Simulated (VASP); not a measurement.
Timings for Na2SnF6: PBEsol and r²SCAN

The system is a crystal of composition Na2SnF6. A run at the r²SCAN level (18 atoms, 4×4×2 k mesh) needed 25 min in VASP, with 1 MPI rank on an Intel Xeon Platinum 8259CL (Cascade Lake).

Cell: 18 atoms, space group P4_2/mnm, edges of 5.023, 5.023 and 10.031 Å, angles of 90°, 14.06 Å³ per atom. Single points with forces, stress and field gradients, run with VASP 6.6.1. Settings: plane waves to 520 eV with PAW (F, Na_pv, Sn_d); a 4×4×2 k mesh; no spin polarisation. Each one ran with 1 MPI rank on an Intel Xeon Platinum 8259CL (Cascade Lake).

Method  Gap (eV)  Pressure (GPa)  Largest force (eV/Å)  Wall time
PBEsol  5.19      1.7             0.053                 9.1 min
r²SCAN  6.14      0.1             0.029                 25 min

On like hardware and at like settings, r²SCAN took about 2.7 times as long as PBEsol. From PBEsol to r²SCAN the gap goes from 5.19 to 6.14 eV. The time of r²SCAN includes a first step with PBE, which took 4.9 min.

Each step of the r²SCAN run was launched with:
    mpirun -np 1 vasp_std > vasp.out

Each time is the wall time of a single run on a host shared with other jobs, which makes it rough. Gaps are read on the k mesh, which can miss the band edges. The results hold for the settings shown, and need not be converged.
